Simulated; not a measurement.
How long does CCSD(T) take for ZrS3?

ZrS3 has 4 atoms, and is taken here with a charge of −1 and with spin multiplicity 2. A run at the CCSD(T)/def2-SVPD level (115 basis functions) needed 31 s, on 4 threads of an Arm Neoverse V1, building on an earlier run.

Neighbour distances: Zr–S 2.27 to 2.46 Å, S–S 2.14 Å. Single points, run with an electronic-structure code. Settings: unrestricted; no search from other starts; core potential; started from an earlier run. Each one ran with 4 threads of an Arm Neoverse V1.

Method        Basis                       Energy (hartree)  Correlation energy (hartree)  Wall time  Notes
PBE-D4        def2-TZVPD (178 functions)  −1241.37003       –                             4.0 s      also forces
r²SCAN-D4     def2-TZVPD (178 functions)  −1241.79899       –                             10 s
CAM-B3LYP-D4  def2-TZVPD (178 functions)  −1241.83546       –                             14 s
HSE06-D4      def2-TZVPD (178 functions)  −1241.40696       –                             6.0 s
PBE0-D4       def2-TZVPD (178 functions)  −1241.42949       –                             6.0 s
CCSD(T)       def2-SVPD (115 functions)   −1239.63191       −0.70986                      31 s       15 frozen orbitals

No ratio to PBE-D4/def2-TZVPD is drawn for the higher levels, since the runs differ in settings. The highest filled level lies above zero in at least one run, where the extra charge is then held only by the finite basis.

The CCSD(T)/def2-SVPD run was launched with:
    dft run in.yaml --threads 4 --pin off --events-out ev --progress --plain --max-ram 3916MiB

Each time is the wall time of a single run on a host shared with other jobs, which makes it rough. The program was a development build of December 2026, and later builds may differ in speed. The results hold for the settings shown, and need not be converged.
